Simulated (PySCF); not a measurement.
# CH2ClGeN at 5 levels of theory: results, times and hardware

CH2ClGeN (SMILES N#[C][GeH2][Cl]) has 6 atoms, and is taken here as neutral and with spin multiplicity 1. An NMR calculation at the B3LYP/pcSseg-2 level (206 basis functions) finished in 44 s in PySCF, on 1 thread of an Intel Xeon at 2.5 GHz. Every run below took under a minute.

Neighbour distances: Ge–Cl 2.15 Å, Ge–C 1.92 Å, C–N 1.16 Å, Ge–H 1.53 Å. NMR calculations, computed with PySCF 2.14.0 (with in-house routines). Settings: pcSseg-2 (206 functions); density fitting. Each one ran with 1 thread of an Intel Xeon at 2.5 GHz.
- KT3: 42 s; mean C shielding 69.1 ppm, mean H shielding 25.98 ppm, HOMO–LUMO gap 5.81 eV
- PBE: 56 s; mean C shielding 57.4 ppm, mean H shielding 25.54 ppm, HOMO–LUMO gap 5.66 eV
- B3LYP: 44 s; mean C shielding 54.5 ppm, mean H shielding 25.92 ppm, HOMO–LUMO gap 7.47 eV
- PBE0: 47 s; mean C shielding 57.8 ppm, mean H shielding 25.80 ppm, HOMO–LUMO gap 7.97 eV
- WP04: 47 s; mean C shielding 48.9 ppm, mean H shielding 26.63 ppm, HOMO–LUMO gap 7.06 eV

At the same numerical settings on the same kind of machine, PBE0 took about 0.84 times as long as PBE. A ratio under one can come from fewer iterations or a quieter host.

Times are wall-clock times, each measured once on a host shared with other jobs, which makes it rough. Results belong to these settings; their convergence is not shown here.
